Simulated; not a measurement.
# The cost of calculations on LiLaO2

The system is a crystal of composition LiLaO2. A relaxation of cell and atoms at the r²SCAN+rVV10 level (8 atoms, 6×6×4 k mesh) needed 30 s, on 4 threads of an AMD EPYC 9R45 (Zen 5).

Starting cell: 8 atoms, space group Pmmn, edges of 3.604, 4.226 and 7.694 Å, angles of 90°, 14.65 Å³ per atom. Relaxation of cell and atoms, computed with an electronic-structure code. Settings: plane waves to 500 eV with PAW; a 6×6×4 k mesh; no spin polarisation. r²SCAN+rVV10 took 30 s on 4 threads of an AMD EPYC 9R45 (Zen 5). Result: relaxed volume 14.75 Å³/atom, gap 3.71 eV.

Starting cell: 8 atoms, space group P1, edges of 3.632, 4.155 and 7.678 Å, angles of 89.7°, 90.8° and 90.7°, 14.48 Å³ per atom. Relaxation of cell and atoms, run with an electronic-structure code. Settings: plane waves to 420 eV with PAW; a 6×4×2 k mesh; no spin polarisation. PBEsol took 9.8 s on 4 threads of an AMD EPYC 9R45 (Zen 5). Result: relaxed volume 14.65 Å³/atom, gap 3.22 eV.

The r²SCAN+rVV10 run was launched with `dft run input.yaml --threads 4 --pin off --max-ram 4608MiB --backend cpu --events-out ev --progress --plain --runs-dir out`.

Each time is the wall time of a single run on a host shared with other jobs, which makes it rough. The program was a development build of December 2026, and later builds may differ in speed. Gaps are read on the k mesh, which can miss the band edges. The results hold for the settings shown, and need not be converged.
